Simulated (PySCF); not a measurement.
# The cost of calculations on C2HBrN2S

C2HBrN2S (SMILES Brc1cnsn1) has 7 atoms, and is taken here as neutral and with spin multiplicity 1. An NMR calculation at the PBE0/pcSseg-1 level (138 basis functions) took 12 s in PySCF, on 1 thread of an Intel Xeon 6975P-C (Granite Rapids). Every run below took under a minute.

Neighbour distances include: C–Br 1.87 Å, N–S 1.62 Å, C–N 1.31 Å, C–C 1.41 Å. NMR calculations, run with PySCF 2.14.0 (with in-house routines). Settings: density fitting.

| Method | Basis | Mean C shielding (ppm) | Mean H shielding (ppm) | HOMO–LUMO gap (eV) | Wall time | Hardware |
| --- | --- | --- | --- | --- | --- | --- |
| PBE0 | pcSseg-1 (138 functions) | 32.5 | 23.22 | 5.97 | 12 s | 1 thread, Intel Xeon 6975P-C (Granite Rapids) |
| ωB97X-D | aug-pcSseg-1 (196 functions) | 29.2 | 23.27 | 9.37 | 24 s | 1 thread, Arm Neoverse V1 |

No cost ratio is given, since the runs differ in hardware and settings.

Times are wall-clock times, each measured once on a shared host, where other jobs can slow it. Results belong to these settings; their convergence is not shown here.
